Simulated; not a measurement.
# What PBE and CCSD(T) cost for Tl4Cl3

Tl4Cl3 has 7 atoms, and is taken here with a charge of +1 and with spin multiplicity 1. A run at the CCSD(T)/def2-SVP level (158 basis functions) needed 51 s, on 4 threads of an Intel Xeon at 2.7 GHz, building on an earlier run. Every run below took under a minute.

Neighbour distances: Tl–Cl 2.89 to 3.05 Å. Single points, computed with an electronic-structure code. Settings: no search from other starts; core potential; started from an earlier run. Each run used 4 threads of an Intel Xeon at 2.7 GHz.

| Method | Basis | Energy (hartree) | Correlation energy (hartree) | HOMO–LUMO gap (eV) | Wall time | Notes |
| --- | --- | --- | --- | --- | --- | --- |
| PBE-D4 | def2-TZVP (311 functions) | −2070.47789 | – | 4.21 | 8.5 s | also forces |
| r²SCAN-D4 | def2-TZVP (311 functions) | −2071.10756 | – | 4.74 | 10 s |  |
| B3LYP-D4 | def2-TZVP (311 functions) | −2071.20976 | – | 5.47 | 14 s |  |
| BHLYP-D4 | def2-TZVP (311 functions) | −2070.41762 | – | 7.44 | 15 s |  |
| PBE0-D4 | def2-TZVP (311 functions) | −2070.42802 | – | 5.94 | 17 s |  |
| B2PLYP | def2-TZVP (311 functions) | −2069.58755 | – | – | 19 s | 31 frozen orbitals |
| MP2 | def2-TZVP (311 functions) | −2066.79679 | −2.03165 | – | 16 s | 31 frozen orbitals |
| CCSD(T) | def2-SVP (158 functions) | −2065.05690 | −0.75047 | – | 51 s | 31 frozen orbitals |

No ratio to PBE-D4/def2-TZVP is drawn for the higher levels, since the runs differ in settings.

The CCSD(T)/def2-SVP run was launched with `dft run in.yaml --threads 4 --pin off --events-out ev --progress --plain --max-ram 4787MiB`.

Each time is the wall time of a single run on a host shared with other jobs, which makes it rough. The program was a development build of December 2026, and later builds may differ in speed. Results belong to these settings; their convergence is not shown here.
